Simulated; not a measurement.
# How long does RPA@PBE take for C7H9CoGeO4?

C7H9CoGeO4 has 22 atoms, and is taken here as neutral and with spin multiplicity 3, which need not be its ground state. A run at the RPA@PBE/def2-TZVP level (488 basis functions) needed 6.0 s, on one NVIDIA H100 GPU and 2 threads of an AMD EPYC 7R13 (Zen 3), building on an earlier run. Every run below took under ten seconds.

Neighbour distances include: Co–Ge 2.47 Å, Ge–C 1.97 Å, Co–C 1.82 to 1.92 Å, C–O 1.15 to 1.16 Å. Single points, computed with an electronic-structure code. Settings: unrestricted; no search from other starts. Each run used one NVIDIA H100 GPU and 2 threads of an AMD EPYC 7R13 (Zen 3).

| Method | Basis | Energy (hartree) | Correlation energy (hartree) | Wall time | Notes |
| --- | --- | --- | --- | --- | --- |
| PBE-D4 | def2-TZVP (488 functions) | −4031.99751 | – | 2.8 s | density fitting; started from an earlier run |
| r²SCAN-D4 | def2-TZVP (488 functions) | −4032.85213 | – | 4.2 s | density fitting; started from an earlier run |
| HF | 6-31G (171 functions) | −4025.59925 | – | 2.1 s |  |
| HSE06-D4 | def2-TZVP (488 functions) | −4031.95948 | – | 4.2 s | density fitting; started from an earlier run |
| PBE0-D4 | def2-TZVP (488 functions) | −4031.99359 | – | 3.3 s | density fitting; started from an earlier run |
| ωB97X-V | def2-TZVP (488 functions) | −4032.59569 | – | 6.5 s | density fitting; started from an earlier run |
| B2PLYP | def2-TZVP (488 functions) | −4032.14844 | – | 4.5 s | 25 frozen orbitals; density fitting; started from an earlier run |
| MP2 | def2-TZVP (488 functions) | −4029.66492 | −3.00533 | 4.8 s | 25 frozen orbitals; started from an earlier run |
| RPA@PBE | def2-TZVP (488 functions) | −4030.87696 | −4.52854 | 6.0 s | 25 frozen orbitals; started from an earlier run |

No ratio to PBE-D4/def2-TZVP is drawn for the higher levels, because of different settings or a start from an earlier run. ⟨S²⟩ of the unrestricted determinant reaches 2.24, against 2.00 for a pure spin state.

The RPA@PBE/def2-TZVP run was launched with `dft run in.yaml --threads 2 --pin off --events-out ev --progress --plain --max-ram 22528MiB --backend cuda --devices 0, --max-vram 18GiB`.

Each time is the wall time of a single run on a host shared with other jobs, which makes it rough. Other jobs may have used the GPU too. The program was a development build of December 2026, and later builds may differ in speed. Results belong to these settings; their convergence is not shown here.
